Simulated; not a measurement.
# BSiHClF: results and run times by method

BSiHClF (SMILES F[Si]BCl) has 5 atoms, and is taken here as neutral and with spin multiplicity 3, which need not be its ground state. A run at the r²SCAN-D4/def2-SVP level (69 basis functions) needed 0.86 s, on 2 threads of an Intel Xeon 6975P-C (Granite Rapids). Every run below took under ten seconds.

Neighbour distances: Si–F 1.64 Å, B–Cl 1.75 Å, B–Si 1.89 Å, B–H 1.17 Å. Single points, computed with an electronic-structure code. Settings: unrestricted. Hardware for each run: 2 threads of an Intel Xeon 6975P-C (Granite Rapids).

| Method | Basis | Energy (hartree) | Wall time | Notes |
| --- | --- | --- | --- | --- |
| r²SCAN-D4 | def2-SVP (69 functions) | −874.53458 | 0.86 s | no search from other starts |
| HF | STO-3G (29 functions) | −863.13890 | 0.10 s |  |

No ratio is drawn from the two times, since the runs differ in settings.

The r²SCAN-D4/def2-SVP run was launched with `dft run input.yaml --threads 2 --pin off --max-ram 4350MiB --events-out events.jsonl --progress --plain --runs-dir runs`.

Each time is the wall time of a single run on a shared host, where other jobs can slow it. The times of the program are those of a development build of December 2026. Unless noted, its times include a search for a lower state from other starts. Results belong to these settings; their convergence is not shown here.
